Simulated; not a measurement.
What HF and B3LYP cost for C2H4N2O

C2H4N2O has 9 atoms, and is taken here with a charge of +1 and with spin multiplicity 2. A run at the B3LYP/6-31G* level (83 basis functions) took 12 s, on 1 thread of an Arm Neoverse V2. Every run below took under a minute.

Neighbour distances include: C–O 1.37 Å, C–N 1.23 to 1.40 Å, C–C 1.31 Å, O–H 0.96 Å. Single points, run with an electronic-structure code. Settings: unrestricted. Hardware for each run: 1 thread of an Arm Neoverse V2.

Method  Basis                  Energy (hartree)  Wall time
HF      3-21G (53 functions)   −260.00001        2.9 s
B3LYP   6-31G* (83 functions)  −262.97654        12 s

No ratio is drawn from the two times, since the runs differ in settings.

The B3LYP/6-31G* run was launched with:
    dft run run.yaml --threads 1 --pin off --max-ram 2610MiB --events-out events.jsonl --progress --plain --runs-dir runs

Each time is the wall time of a single run on a host shared with other jobs, which makes it rough. The program was a development build of December 2026, and later builds may differ in speed. Unless noted, its times include a search for a lower state from other starts. Results belong to these settings; their convergence is not shown here.
